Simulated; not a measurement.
# C3H12Ge2 at 3 levels of theory: results, times and hardware

C3H12Ge2 has 17 atoms, and is taken here as neutral and with spin multiplicity 3, which need not be its ground state. A run at the PBE0-D4/def2-TZVP level (261 basis functions) needed 1.8 min, on 4 threads of an Arm Neoverse V1. Every run below took under five minutes.

Neighbour distances: Ge–Ge 2.44 Å, Ge–C 1.98 Å, Ge–H 1.56 Å, C–H 1.11 Å. Single points, run with an electronic-structure code. Settings: def2-TZVP (261 functions); unrestricted; no search from other starts. Each run used 4 threads of an Arm Neoverse V1.
- PBE-D4 (started from an earlier run): 24 s; energy −4274.58707 hartree
- r²SCAN-D4 (started from an earlier run): 64 s; energy −4275.29339 hartree
- PBE0-D4: 1.8 min; energy −4274.71611 hartree

No ratio to PBE-D4 is drawn for r²SCAN-D4 or PBE0-D4, because of different settings or a start from an earlier run.

The PBE0-D4 run was launched with `dft run in.yaml --threads 4 --pin off --events-out ev --progress --plain --max-ram 4787MiB`.

Each time is the wall time of a single run on a host shared with other jobs, which makes it rough. The program was a development build of December 2026, and later builds may differ in speed. The results hold for the settings shown, and need not be converged.
